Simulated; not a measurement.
Timings for BSiH3OBrCl: HF and r²SCAN

BSiH3OBrCl (SMILES B[O+]=[Si-]Br.Cl) has 8 atoms, and is taken here as neutral and with spin multiplicity 1. A run at the r²SCAN-D4/def2-SVP level (111 basis functions) needed 2.1 s, on 2 threads of an Arm Neoverse V1. Every run below took under ten seconds.

Neighbour distances include: Si–Br 2.28 Å, Si–O 1.59 Å, B–O 1.32 Å, Cl–H 1.29 Å. No bond of normal length joins BSiH2OBr and HCl, which come within 2.63 Å. Single points, computed with an electronic-structure code. Each run used 2 threads of an Arm Neoverse V1.

Method     Basis                     Energy (hartree)  Wall time  Notes
r²SCAN-D4  def2-SVP (111 functions)  −3425.06577       2.1 s      no search from other starts
HF         STO-3G (49 functions)     −3384.88468       0.26 s

No cost ratio is given, since the runs differ in settings.

The r²SCAN-D4/def2-SVP run was launched with:
    dft run input.yaml --threads 2 --pin off --max-ram 4350MiB --events-out events.jsonl --progress --plain --runs-dir runs

Times are wall-clock times, each measured once on a shared host, where other jobs can slow it. The times of the program are those of a development build of December 2026. Unless noted, its times include a search for a lower state from other starts. The results hold for the settings shown, and need not be converged.
